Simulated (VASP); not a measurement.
# The cost of calculations on UIn3

The system is a crystal of composition UIn3. A run at the r²SCAN level (4 atoms, 8×8×8 k mesh) needed 7.5 min in VASP, with 4 MPI ranks on an Intel Xeon 6975P-C (Granite Rapids). Every run below took under ten minutes.

Cell: 4 atoms, space group Pm-3m, edges of 4.662 Å, angles of 90°, 25.33 Å³ per atom. Single points with populations, computed with VASP 6.6.1. Settings: spin-polarised.

| Method | Basis | k mesh | Gap (eV) | Pressure (GPa) | Net moment (μB) | Wall time | Hardware | Notes |
| --- | --- | --- | --- | --- | --- | --- | --- | --- |
| PBE | PAW (In_d, U), 500 eV | 4×4×4 | none | −0.2 | 3.08 | 4.1 min | 1 MPI rank, AMD EPYC 7R13 (Zen 3) |  |
| r²SCAN | PAW (In_d, U), 800 eV | 8×8×8 | none | −0.6 | 2.80 | 7.5 min | 4 MPI ranks, Intel Xeon 6975P-C (Granite Rapids) | also fields on a grid |

No cost ratio is given, since the runs differ in hardware and settings. The time of r²SCAN includes a first step with PBE, which took 2.7 min. A busy host probably lengthened the run of PBE.

Each step of the r²SCAN run was launched with `mpirun -np 4 vasp_std > vasp.out`.

Each time is the wall time of a single run on a shared host, where other jobs can slow it. Some runs may not have reached the lowest state. The results hold for the settings shown, and need not be converged.
